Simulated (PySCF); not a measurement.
# What PBE and PBE0 cost for C4H8O2S

C4H8O2S (SMILES COC1CCS1=O) has 15 atoms, and is taken here as neutral and with spin multiplicity 1. An NMR calculation at the PBE0/pcSseg-1 level (166 basis functions) needed 55 s in PySCF, on 1 thread of an Intel Xeon at 2.5 GHz.

Neighbour distances include: S–O 1.46 Å, C–S 1.87 to 1.91 Å, C–O 1.38 to 1.41 Å, C–C 1.52 Å. NMR calculations, computed with PySCF 2.14.0 (with in-house routines). Settings: density fitting.
- PBE (STO-3G, 47 functions; also field gradients and a triplet excitation): 14 s on 1 thread of an Arm Neoverse N1; mean C shielding 183.3 ppm, mean H shielding 31.07 ppm, HOMO–LUMO gap 4.20 eV
- PBE0 (pcSseg-1, 166 functions; also fields on a grid): 55 s on 1 thread of an Intel Xeon at 2.5 GHz; mean C shielding 127.1 ppm, mean H shielding 28.48 ppm, HOMO–LUMO gap 6.61 eV

No ratio is drawn from the two times, since the runs differ in hardware and settings.

Each time is the wall time of a single run on a host shared with other jobs, which makes it rough. Results belong to these settings; their convergence is not shown here.
